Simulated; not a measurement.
# Timings for GeSiH6SO: PBE, CCSD(T) and more

GeSiH6SO (SMILES [OH][GeH2][SiH2]S) has 10 atoms, and is taken here as neutral and with spin multiplicity 1. A run at the CCSD(T)/def2-TZVPP level (247 basis functions) needed 1.9 min, on 4 threads of an AMD EPYC 7R43 (Zen 3).

Neighbour distances include: Ge–Si 2.38 Å, Ge–O 1.80 Å, Si–S 2.14 Å, Ge–H 1.54 Å. Single points, computed with an electronic-structure code. Each run used 4 threads of an AMD EPYC 7R43 (Zen 3).

| Method | Basis | Energy (hartree) | Correlation energy (hartree) | HOMO–LUMO gap (eV) | Dipole (D) | Wall time | Notes |
| --- | --- | --- | --- | --- | --- | --- | --- |
| PBE-D4 | def2-TZVPP (247 functions) | −2842.91043 | – | 4.56 | 1.93 | 2.0 s | also forces |
| r²SCAN-D4 | def2-TZVPP (247 functions) | −2843.52927 | – | 5.12 | 2.00 | 3.9 s | also forces |
| PBE0-D4 | def2-TZVPP (247 functions) | −2843.02885 | – | 6.57 | – | 2.9 s |  |
| ωB97M-V | def2-TZVPP (247 functions) | −2843.43081 | – | 10.46 | 2.04 | 9.5 s | also forces |
| ωB97X-V | def2-TZVPP (247 functions) | −2843.30636 | – | 10.89 | – | 6.5 s |  |
| B2PLYP | def2-TZVPP (247 functions) | −2842.95721 | – | – | – | 4.5 s | 20 frozen orbitals |
| MP2 | def2-QZVPP (466 functions) | −2841.47925 | −1.11660 | – | – | 17 s | 20 frozen orbitals |
| CCSD(T) | def2-TZVPP (247 functions) | −2841.18141 | −0.88478 | – | – | 1.9 min | 20 frozen orbitals |

With matching settings and hardware, r²SCAN-D4/def2-TZVPP took about 1.9 times as long as PBE-D4/def2-TZVPP, and ωB97M-V/def2-TZVPP about 4.6 times. No ratio to PBE-D4/def2-TZVPP is drawn for the other higher levels, since the runs differ in settings.

The CCSD(T)/def2-TZVPP run was launched with `dft run in.yaml --threads 4 --pin off --events-out ev --progress --plain --max-ram 10444MiB`.

Each time is the wall time of a single run on a host shared with other jobs, which makes it rough. The times of the program are those of a development build of December 2026. Unless noted, its times include a search for a lower state from other starts. Results belong to these settings; their convergence is not shown here.
